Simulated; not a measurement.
Mg2H2 at 10 levels of theory: results, times and hardware

Mg2H2 has 4 atoms, and is taken here with a charge of +1 and with spin multiplicity 4, which need not be its ground state. A run at the CCSD(T)/def2-QZVPP level (186 basis functions) needed 15 s, on 4 threads of an Arm Neoverse V2.

Neighbour distances: Mg–Mg 2.86 Å, Mg–H 1.90 Å. Single points, computed with an electronic-structure code. Settings: unrestricted.

Method    Basis                       Energy (hartree)  Correlation energy (hartree)  Wall time  Hardware                    Notes
PBE       cc-pVDZ (46 functions)      −400.67447        –                             2.6 s      1 thread, Arm Neoverse V2
r²SCAN    cc-pVDZ (46 functions)      −400.87967        –                             7.5 s      1 thread, Arm Neoverse V2   also forces
HF        cc-pVDZ (46 functions)      −400.00608        –                             0.36 s     1 thread, Arm Neoverse V2
B3LYP     cc-pVDZ (46 functions)      −400.97097        –                             2.1 s      1 thread, Arm Neoverse V2
BHLYP     cc-pVDZ (46 functions)      −400.92804        –                             1.6 s      1 thread, Arm Neoverse V2
ωB97X-V   cc-pVDZ (46 functions)      −400.84264        –                             11 s       1 thread, Arm Neoverse V2
B2PLYP    cc-pVDZ (46 functions)      −400.69228        –                             2.0 s      1 thread, Arm Neoverse V2   10 frozen orbitals
RPA@PBE   cc-pVDZ (46 functions)      −400.13593        −0.14397                      4.0 s      1 thread, Arm Neoverse V2   10 frozen orbitals
CCSD(T)   cc-pVDZ (46 functions)      −400.06160        −0.05553                      2.0 s      1 thread, Arm Neoverse V2   10 frozen orbitals; also forces
CCSD(T)   def2-QZVPP (186 functions)  −400.08832        −0.06343                      15 s       4 threads, Arm Neoverse V2  10 frozen orbitals
CCSDT(Q)  cc-pVDZ (46 functions)      −400.06221        −0.05613                      4.9 s      1 thread, Arm Neoverse V2   10 frozen orbitals

No ratio to PBE/cc-pVDZ is drawn for the higher levels, because of different hardware or settings or searches for a lower state. CCSDT(Q)/cc-pVDZ lies 0.61 millihartree below CCSD(T)/cc-pVDZ.

The CCSD(T)/def2-QZVPP run was launched with:
    dft run in.yaml --threads 4 --pin off --events-out ev --progress --plain --max-ram 9574MiB

Times are wall-clock times, each measured once on a host shared with other jobs, which makes it rough. The program was a development build of December 2026, and later builds may differ in speed. Unless noted, its times include a search for a lower state from other starts. The results hold for the settings shown, and need not be converged.
